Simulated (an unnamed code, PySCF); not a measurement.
# The cost of calculations on C4H5ClN2

C4H5ClN2 (SMILES Cn1cncc1Cl) has 12 atoms, and is taken here as neutral and with spin multiplicity 1. A run at the CCSD(T)/def2-SVP level (127 basis functions) took 31 s in the unnamed code, on 2 threads of an Intel Xeon at 2.7 GHz.

Neighbour distances: C–Cl 1.72 Å, C–N 1.31 to 1.45 Å, C–C 1.38 Å, C–H 1.09 to 1.10 Å. Single points, computed with the unnamed code. Each one ran with 2 threads of an Intel Xeon at 2.7 GHz.

| Method | Basis | Energy (hartree) | Correlation energy (hartree) | Wall time | Notes |
| --- | --- | --- | --- | --- | --- |
| MP2 | def2-TZVPP (298 functions) | −724.10632 | −1.23904 | 17 s | 11 frozen orbitals |
| CCSD(T) | def2-SVP (127 functions) | −723.49072 | −1.07527 | 31 s | 11 frozen orbitals |

No ratio is drawn from the two times, since the runs differ in settings.

Another geometry was used too. Neighbour distances: C–Cl 1.71 Å, C–N 1.30 to 1.43 Å, C–C 1.37 Å, C–H 1.07 to 1.09 Å. TDDFT calculation with polarisability, computed with PySCF 2.14.0 (with in-house routines). Settings: aug-pcSseg-1 (234 functions); density fitting; BHandHLYP (3 singlets and 2 triplets; Tamm–Dancoff). Result: lowest singlet excitation 5.72 eV, HOMO–LUMO gap 7.47 eV.

Neighbour distances: C–Cl 1.71 Å, C–N 1.30 to 1.43 Å, C–C 1.37 Å, C–H 1.07 to 1.09 Å. Single point, computed with the unnamed code. Settings: def2-SVP (127 functions); no search from other starts. r²SCAN-D4 took 3.3 s on 2 threads of an Intel Xeon at 2.7 GHz. Result: energy −724.60950 hartree.

The CCSD(T)/def2-SVP run was launched with `dft run input.yaml --threads 2 --pin off --max-ram 4350MiB --events-out events.jsonl --progress --plain --runs-dir runs`.

Times are wall-clock times, each measured once on a shared host, where other jobs can slow it. The unnamed code was a development build of December 2026, and later builds may differ in speed. Unless noted, its times include a search for a lower state from other starts. Results belong to these settings; their convergence is not shown here.
